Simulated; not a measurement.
# Timings for C6H7B: HF and r²SCAN

C6H7B (SMILES BC(C=C)=CC#C) has 14 atoms, and is taken here as neutral and with spin multiplicity 1. A run at the r²SCAN-D4/def2-SVP level (133 basis functions) needed 1.9 s, on 2 threads of an Intel Xeon Platinum 8488C (Sapphire Rapids). Every run below took under ten seconds.

Neighbour distances: C–C 1.20 to 1.46 Å, B–C 1.55 Å, C–H 1.05 to 1.08 Å, B–H 1.17 Å. Single points, computed with an electronic-structure code. Each one ran with 2 threads of an Intel Xeon Platinum 8488C (Sapphire Rapids).
- r²SCAN-D4 (def2-SVP, 133 functions; no search from other starts): 1.9 s; energy −257.21100 hartree, HOMO–LUMO gap 2.90 eV
- HF (STO-3G, 42 functions): 0.26 s; energy −252.69431 hartree

No ratio is drawn from the two times, since the runs differ in settings.

The r²SCAN-D4/def2-SVP run was launched with `dft run input.yaml --threads 2 --pin off --max-ram 5220MiB --events-out events.jsonl --progress --plain --runs-dir runs`.

Times are wall-clock times, each measured once on a shared host, where other jobs can slow it. The times of the program are those of a development build of December 2026. Unless noted, its times include a search for a lower state from other starts. Results belong to these settings; their convergence is not shown here.
